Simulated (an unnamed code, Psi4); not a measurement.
ScN3H6 at 13 levels of theory: results, times and hardware

ScN3H6 (SMILES [NH2][Sc]([NH2])[NH2]) has 10 atoms, and is taken here as neutral and with spin multiplicity 1. A run at the CCSD(T)/def2-TZVPP level (241 basis functions) finished in 2.0 min in the unnamed code, on 4 threads of an Arm Neoverse V2.

Neighbour distances: Sc–N 1.99 Å, N–H 1.01 Å. Single points, run with the unnamed code. Hardware for each run: 4 threads of an Arm Neoverse V2.

Method     Basis                       Energy (hartree)  Correlation energy (hartree)  HOMO–LUMO gap (eV)  Wall time  Notes
LDA        def2-TZVPP (241 functions)  −925.44832        –                             3.38                1.0 s
revPBE-D4  def2-TZVPP (241 functions)  −928.62989        –                             3.50                1.7 s
B97M-V     def2-TZVPP (241 functions)  −928.53757        –                             3.81                7.5 s
r²SCAN-D4  def2-TZVPP (241 functions)  −928.63881        –                             4.01                3.7 s      also forces
HSE06-D4   def2-TZVPP (241 functions)  −928.36317        –                             4.83                2.5 s
PBE0-D4    def2-TZVPP (241 functions)  −928.38064        –                             5.60                2.1 s
ωB97X-V    def2-TZVPP (241 functions)  −928.59643        –                             9.83                6.5 s
B2PLYP     def2-TZVPP (241 functions)  −928.47294        –                             –                   4.3 s      8 frozen orbitals
MP2        cc-pVTZ (242 functions)     −930.90508        −0.97455                      –                   2.8 s      8 frozen orbitals; scalar-relativistic
RPA@PBE    def2-TZVPP (241 functions)  −928.25004        −1.52799                      –                   5.5 s      8 frozen orbitals
CCSD(T)    def2-TZVPP (241 functions)  −927.82874        −1.03111                      –                   2.0 min    8 frozen orbitals

At the same numerical settings on the same kind of machine, B2PLYP/def2-TZVPP took about 4.3 times as long as LDA/def2-TZVPP, RPA@PBE/def2-TZVPP about 5.5 times and CCSD(T)/def2-TZVPP about 120 times. No ratio to LDA/def2-TZVPP is drawn for r²SCAN-D4/def2-TZVPP or MP2/cc-pVTZ, since the runs differ in settings.

Neighbour distances: Sc–N 1.99 Å, N–H 1.01 Å. Single points, run with Psi4 1.11. Settings: density fitting. Hardware for each run: 2 threads of an AMD EPYC 7R43 (Zen 3).

Method     Basis                       Energy (hartree)  Correlation energy (hartree)  HOMO–LUMO gap (eV)  Dipole (D)  Notes
PBE-D4     def2-TZVPP (241 functions)  −928.34699        –                             3.43                0.02
r²SCAN-D4  def2-TZVPP (241 functions)  −928.63872        –                             4.01                0.02
ωB97M-V    def2-TZVPP (241 functions)  −928.64395        –                             9.43                0.02
MP2        def2-QZVPP (444 functions)  −927.86897        −1.04938                      –                   –           8 frozen orbitals; density fitting for correlation
CCSD(T)    def2-TZVPP (241 functions)  −927.82924        −1.03166                      –                   –           8 frozen orbitals; density fitting for correlation

No ratio to PBE-D4/def2-TZVPP is drawn for the higher levels, since the runs differ in settings.

The CCSD(T)/def2-TZVPP (unnamed code) run was launched with:
    dft run in.yaml --threads 4 --pin off --events-out ev --progress --plain --max-ram 10444MiB

Times are wall-clock times, each measured once on a host shared with other jobs, which makes it rough. The unnamed code was a development build of December 2026, and later builds may differ in speed. Unless noted, its times include a search for a lower state from other starts. The results hold for the settings shown, and need not be converged.
